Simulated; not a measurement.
# The cost of calculations on B18O26Cl

The system is a supercell of composition B18O26Cl with a charge of −1 per cell. A run at the HSE06 level (45 atoms, 1×1×1 shifted k mesh) needed 49 s, on 8 threads of an Intel Xeon at 2.5 GHz (Skylake/Cascade Lake), building on an earlier run. Every run below took under a minute.

Cell: 45 atoms, edges of 7.531, 7.531 and 8.366 Å, angles of 90°, 90° and 120°, 9.13 Å³ per atom. Single points with forces, run with an electronic-structure code. Settings: a 1×1×1 shifted k mesh; no spin polarisation. Hardware for each run: 8 threads of an Intel Xeon at 2.5 GHz (Skylake/Cascade Lake).
- PBEsol (plane waves to 550 eV with PAW (an earlier set)): 6.4 s; gap 4.13 eV, largest force 0.016 eV/Å
- r²SCAN (plane waves to 500 eV with PAW (an earlier set)): 9.8 s; gap 4.96 eV, largest force 0.306 eV/Å
- HSE06 (plane waves to 420 eV with PAW (an earlier set); started from an earlier run; also populations and analysis of states): 49 s; gap 5.97 eV, largest force 0.478 eV/Å

No ratio to PBEsol is drawn for r²SCAN or HSE06, since the runs differ in settings.

The HSE06 run was launched with `dft run input.yaml --threads 8 --pin off --max-ram 19783MiB --backend cpu --events-out ev --progress --plain --runs-dir out`.

Times are wall-clock times, each measured once on a host shared with other jobs, which makes it rough. The times of the program are those of a development build of December 2026. Gaps lie between the cell's highest filled and lowest empty level on the k mesh. The 1×1×1 mesh is coarse, and a denser one would cost more. Results belong to these settings; their convergence is not shown here.
